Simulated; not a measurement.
# Hf8CHO15: results and run times by method

The system is a supercell of composition Hf8CHO15 with a charge of +1 per cell. A run at the HSE06 level (25 atoms, 1×1×1 shifted k mesh) finished in 21 s, on one NVIDIA H100 GPU and 2 threads of an AMD EPYC 7R13 (Zen 3), building on an earlier run. Every run below took under a minute.

Cell: 25 atoms, edges of 7.192, 7.352 and 7.330 Å, angles of 58.7°, 60.8° and 60.5°, 10.95 Å³ per atom. Single points with forces, computed with an electronic-structure code. Settings: a 1×1×1 shifted k mesh; no spin polarisation. Each one ran with one NVIDIA H100 GPU and 2 threads of an AMD EPYC 7R13 (Zen 3).

| Method | Basis | Gap (eV) | Largest force (eV/Å) | Wall time | Notes |
| --- | --- | --- | --- | --- | --- |
| PBE | PAW (an earlier set), 550 eV | 3.14 | 0.027 | 8.6 s |  |
| r²SCAN | PAW (an earlier set), 500 eV | 3.53 | 0.248 | 6.4 s |  |
| HSE06 | PAW (an earlier set), 420 eV | 4.52 | 0.326 | 21 s | started from an earlier run; also populations and analysis of states |

No ratio to PBE is drawn for r²SCAN or HSE06, since the runs differ in settings.

Each time is the wall time of a single run on a host shared with other jobs, which makes it rough. Other jobs may have used the GPU too. The program was a development build of December 2026, and later builds may differ in speed. Gaps lie between the cell's highest filled and lowest empty level on the k mesh. The 1×1×1 mesh is coarse, and a denser one would cost more. The results hold for the settings shown, and need not be converged.
